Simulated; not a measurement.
# MoS2 at 9 levels of theory: results, times and hardware

MoS2 has 3 atoms, and is taken here as neutral and with spin multiplicity 3, which need not be its ground state. A run at the RPA@PBE/def2-TZVP level (114 basis functions) took 2.0 s, on 4 threads of an Arm Neoverse V2, building on an earlier run.

Neighbour distances: Mo–S 2.10 Å. Single points, run with an electronic-structure code. Settings: def2-TZVP (114 functions); unrestricted; no search from other starts; core potential; started from an earlier run. Hardware for each run: 4 threads of an Arm Neoverse V2.

| Method | Energy (hartree) | Correlation energy (hartree) | Wall time | Notes |
| --- | --- | --- | --- | --- |
| PBE-D4 | −864.35432 | – | 1.4 s |  |
| revPBE-D4 | −864.58534 | – | 1.5 s |  |
| r²SCAN-D4 | −864.63923 | – | 4.3 s |  |
| HF | −862.64884 | – | 3.7 s |  |
| BHLYP-D4 | −864.51245 | – | 4.9 s |  |
| LC-ωPBE | −864.38784 | – | 4.5 s |  |
| r²SCAN0-D4 | −864.56385 | – | 10 s |  |
| MP2 | −863.32655 | −0.67770 | 3.2 s | 10 frozen orbitals |
| RPA@PBE | −863.70143 | −1.13148 | 2.0 s | 10 frozen orbitals |

No ratio to PBE-D4 is drawn for the higher levels, because of a start from an earlier run. ⟨S²⟩ of the unrestricted determinant reaches 3.28, against 2.00 for a pure spin state.

The RPA@PBE run was launched with `dft run in.yaml --threads 4 --pin off --events-out ev --progress --plain --max-ram 3916MiB`.

Each time is the wall time of a single run on a host shared with other jobs, which makes it rough. The program was a development build of December 2026, and later builds may differ in speed. Results belong to these settings; their convergence is not shown here.
